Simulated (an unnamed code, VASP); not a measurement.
# Timings for MgTeO4: PBEsol and r²SCAN

The system is a crystal of composition MgTeO4. A relaxation of cell and atoms at the r²SCAN+rVV10 level (6 atoms, 6×6×6 k mesh) finished in 1.7 min in the unnamed code, on 2 threads of an Arm Neoverse V1.

Starting cell: 6 atoms, space group I-42m, edges of 4.808 Å, angles of 108.2°, 110.2° and 110.1°, 14.26 Å³ per atom. Relaxation of cell and atoms, run with the unnamed code. Settings: plane waves to 500 eV with PAW; a 6×6×6 k mesh; no spin polarisation. r²SCAN+rVV10 took 1.7 min on 2 threads of an Arm Neoverse V1. Result: relaxed volume 13.73 Å³/atom, gap 2.14 eV.

The cell is the same as at the start above. Single point with forces and stress, run with VASP 6.6.1. Settings: plane waves to 600 eV with PAW (Mg, O, Te); an 8×8×8 k mesh; no spin polarisation; PBEsol. Result: gap 1.49 eV, pressure 0.5 GPa, largest force 0.222 eV/Å.

The r²SCAN+rVV10 run was launched with `dft run input.yaml --threads 2 --pin off --max-ram 2211MiB --backend cpu --events-out ev --progress --plain --runs-dir out`.

Times are wall-clock times, each measured once on a host shared with other jobs, which makes it rough. The unnamed code was a development build of December 2026, and later builds may differ in speed. Gaps are read on the k mesh, which can miss the band edges. The results hold for the settings shown, and need not be converged.
